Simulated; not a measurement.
# MgGaNO: results and run times by method

MgGaNO (SMILES [N-]1[O][Mg][Ga+]1) has 4 atoms, and is taken here as neutral and with spin multiplicity 3, which need not be its ground state. A run at the CCSD(T)/def2-TZVPP level (142 basis functions) took 3.3 min, on 1 thread of an Intel Xeon 6975P-C (Granite Rapids). Every run below took under five minutes.

Neighbour distances: Mg–Ga 3.03 Å, Ga–N 2.08 Å, Mg–O 2.26 Å, N–O 1.23 Å. Single points, computed with an electronic-structure code. Settings: unrestricted. Each run used 1 thread of an Intel Xeon 6975P-C (Granite Rapids).

| Method | Basis | Energy (hartree) | Correlation energy (hartree) | Dipole (D) | Wall time | Notes |
| --- | --- | --- | --- | --- | --- | --- |
| PBE0 | def2-TZVPD (166 functions) | −2254.39515 | – | 1.15 | 12 s | also forces |
| CCSD(T) | def2-TZVPP (142 functions) | −2252.99986 | −0.82521 | – | 3.3 min | 12 frozen orbitals |

No cost ratio is given, since the runs differ in settings. ⟨S²⟩ of the unrestricted determinant reaches 2.69, against 2.00 for a pure spin state. The T1 diagnostic reaches 0.047, so coupled cluster is less dependable here than usual.

The CCSD(T)/def2-TZVPP run was launched with `dft run input.yaml --threads 1 --pin off --max-ram 2610MiB --events-out events.jsonl --progress --plain --runs-dir runs`.

Each time is the wall time of a single run on a host shared with other jobs, which makes it rough. The times of the program are those of a development build of December 2026. Unless noted, its times include a search for a lower state from other starts. Results belong to these settings; their convergence is not shown here.
